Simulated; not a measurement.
# How long does CCSD(T) take for CH3SSi?

CH3SSi has 6 atoms, and is taken here as neutral and with spin multiplicity 2. A run at the CCSD(T)/def2-TZVPP level (157 basis functions) finished in 80 s, on 2 threads of an Arm Neoverse V2.

Neighbour distances: Si–S 2.33 Å, C–S 1.64 Å, S–H 1.36 Å, Si–H 1.52 Å. Single points, computed with an electronic-structure code. Settings: def2-TZVPP (157 functions); unrestricted. Hardware for each run: 2 threads of an Arm Neoverse V2.
- PBE-D4: 4.6 s; energy −727.04081 hartree
- r²SCAN-D4: 12 s; energy −727.32762 hartree
- B3LYP-D4: 6.0 s; energy −727.45329 hartree
- PBE0-D4: 6.5 s; energy −727.09317 hartree
- ωB97M-V: 17 s; energy −727.33239 hartree
- CCSD(T) (11 frozen orbitals): 80 s; energy −726.38852 hartree, correlation energy −0.49288 hartree

No ratio to PBE-D4 is drawn for the higher levels, because of different settings or searches for a lower state.

The CCSD(T) run was launched with `dft run in.yaml --threads 2 --pin off --events-out ev --progress --plain --max-ram 4352MiB`.

Times are wall-clock times, each measured once on a host shared with other jobs, which makes it rough. The times of the program are those of a development build of December 2026. Unless noted, its times include a search for a lower state from other starts. The results hold for the settings shown, and need not be converged.
